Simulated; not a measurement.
# LiF3: results and run times by method

The system is a crystal of composition LiF3. A run at the r²SCAN level (8 atoms, 6×6×4 k mesh) needed 22 s, on 1 thread of an Intel Xeon Platinum 8488C (Sapphire Rapids).

Cell: 8 atoms, space group P6_3/mmc, edges of 4.418, 4.418 and 4.653 Å, angles of 90°, 90° and 120°, 9.83 Å³ per atom. Single points with forces, stress and populations, computed with an electronic-structure code. Settings: spin-polarised.

| Method | Basis | k mesh | Gap (eV) | Pressure (GPa) | Largest force (eV/Å) | Net moment (μB) | Wall time | Hardware |
| --- | --- | --- | --- | --- | --- | --- | --- | --- |
| PBE | PAW, 420 eV | 6×6×4 | none | 4.3 | 0.180 | 4.00 | 9.9 s | 1 thread, Intel Xeon Platinum 8259CL (Cascade Lake) |
| r²SCAN | PAW, 500 eV | 6×6×4 | none | 1.3 | 0.288 | 4.00 | 22 s | 1 thread, Intel Xeon Platinum 8488C (Sapphire Rapids) |
| r²SCAN | PAW, 500 eV | 12×12×8 | none | 1.3 | 0.311 | 4.00 | 72 s | 1 thread, Intel Xeon Platinum 8488C (Sapphire Rapids) |

No ratio to PBE is drawn for r²SCAN (6×6×4 mesh) or r²SCAN (12×12×8 mesh), since the runs differ in hardware and settings.

The r²SCAN (6×6×4 mesh) run was launched with `dft run input.yaml --threads 1 --pin off --max-ram 2560MiB --backend cpu --events-out ev --progress --plain --runs-dir out`.

Times are wall-clock times, each measured once on a host shared with other jobs, which makes it rough. The times of the program are those of a development build of December 2026. With spin, its times can include a search for a lower state. Some runs may not have reached the lowest state. The results hold for the settings shown, and need not be converged.
